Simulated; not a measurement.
# What BLYP and CCSD(T) cost for C2H6N2

C2H6N2 (SMILES N=CCN) has 10 atoms, and is taken here as neutral and with spin multiplicity 1. A run at the CCSD(T)/def2-TZVPP level (208 basis functions) took 85 s, on 2 threads of an Arm Neoverse V1. Every run below took under five minutes.

Neighbour distances: C–N 1.26 to 1.44 Å, C–C 1.50 Å, N–H 1.01 to 1.02 Å, C–H 1.10 Å. Single points, computed with an electronic-structure code. Each one ran with 2 threads of an Arm Neoverse V1.

| Method | Basis | Energy (hartree) | Correlation energy (hartree) | HOMO–LUMO gap (eV) | Dipole (D) | Wall time | Notes |
| --- | --- | --- | --- | --- | --- | --- | --- |
| BLYP-D4 | def2-TZVPP (208 functions) | −189.31715 | – | 4.30 | – | 2.2 s |  |
| revPBE-D4 | def2-TZVPP (208 functions) | −189.34324 | – | 4.34 | – | 2.2 s |  |
| B97M-V | def2-TZVPP (208 functions) | −189.35964 | – | 5.15 | – | 10 s |  |
| r²SCAN-D4 | def2-TZVPP (208 functions) | −189.26657 | – | 4.84 | 2.06 | 5.5 s | also forces |
| HSE06-D4 | def2-TZVPP (208 functions) | −189.14695 | – | 6.16 | – | 3.3 s |  |
| LC-ωPBE | def2-TZVPP (208 functions) | −189.25770 | – | 12.26 | – | 2.7 s |  |
| PBE0-D4 | def2-TZVPP (208 functions) | −189.15776 | – | 6.96 | – | 2.8 s |  |
| PBE-QIDH | def2-TZVPP (208 functions) | −189.12425 | – | – | – | 5.5 s | 4 frozen orbitals |
| MP2 | cc-pVTZ-DK (204 functions) | −189.01148 | −0.75324 | – | – | 35 s | 4 frozen orbitals; also forces |
| RPA@PBE | def2-TZVPP (208 functions) | −189.35326 | −1.21400 | – | – | 5.5 s | 4 frozen orbitals |
| CCSD(T) | def2-TZVPP (208 functions) | −188.99290 | −0.81415 | – | – | 85 s | 4 frozen orbitals |

With matching settings and hardware, PBE-QIDH/def2-TZVPP took about 2.6 times as long as BLYP-D4/def2-TZVPP, RPA@PBE/def2-TZVPP about 2.6 times and CCSD(T)/def2-TZVPP about 39 times. No ratio to BLYP-D4/def2-TZVPP is drawn for r²SCAN-D4/def2-TZVPP or MP2/cc-pVTZ-DK, since the runs differ in settings.

The CCSD(T)/def2-TZVPP run was launched with `dft run in.yaml --threads 2 --pin off --events-out ev --progress --plain --max-ram 4352MiB`.

Times are wall-clock times, each measured once on a shared host, where other jobs can slow it. The times of the program are those of a development build of December 2026. Unless noted, its times include a search for a lower state from other starts. The results hold for the settings shown, and need not be converged.
